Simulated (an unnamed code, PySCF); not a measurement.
C3H5BO2: results and run times by method

C3H5BO2 (SMILES CC#CB(O)O) has 11 atoms, and is taken here as neutral and with spin multiplicity 1. A run at the CCSD(T)/def2-SVP level (109 basis functions) needed 11 s in the unnamed code, on 2 threads of an Intel Xeon at 2.7 GHz.

Neighbour distances include: B–O 1.35 to 1.37 Å, C–C 1.20 to 1.45 Å, B–C 1.53 Å, O–H 0.95 to 0.96 Å. TDDFT calculations with polarisability, run with PySCF 2.14.0 (with in-house routines). Settings: density fitting. Each one ran with 1 thread of an Arm Neoverse V2.

Method  Basis                         Lowest singlet excitation (eV)  HOMO–LUMO gap (eV)  Notes
KT3     ANO-RCC-VDZP (109 functions)  5.47                            5.44                1 singlet and 2 triplets; Tamm–Dancoff; continuum solvent, water
PBE0    def2-SVPD (166 functions)     5.62                            7.57                6 singlets and 2 triplets

Another geometry was used too. Neighbour distances include: B–O 1.37 Å, C–C 1.22 to 1.45 Å, B–C 1.53 Å, O–H 0.96 Å. Single points, computed with the unnamed code. Each one ran with 2 threads of an Intel Xeon at 2.7 GHz.

Method   Basis                       Energy (hartree)  Correlation energy (hartree)  Wall time  Notes
MP2      def2-TZVPP (256 functions)  −292.16078        −1.04286                      6.9 s      6 frozen orbitals
CCSD(T)  def2-SVP (109 functions)    −291.68019        −0.90436                      11 s       6 frozen orbitals

No cost ratio is given, since the runs differ in settings.

Another geometry was used too. Neighbour distances include: B–O 1.36 Å, C–C 1.20 to 1.45 Å, B–C 1.53 Å, O–H 0.96 Å. Single point, computed with the unnamed code. Settings: def2-SVP (109 functions); no search from other starts. r²SCAN-D4 took 1.6 s on 2 threads of an Intel Xeon at 2.7 GHz. Result: energy −292.30147 hartree.

The CCSD(T)/def2-SVP run was launched with:
    dft run input.yaml --threads 2 --pin off --max-ram 4350MiB --events-out events.jsonl --progress --plain --runs-dir runs

Each time is the wall time of a single run on a shared host, where other jobs can slow it. The unnamed code was a development build of December 2026, and later builds may differ in speed. Unless noted, its times include a search for a lower state from other starts. Results belong to these settings; their convergence is not shown here.
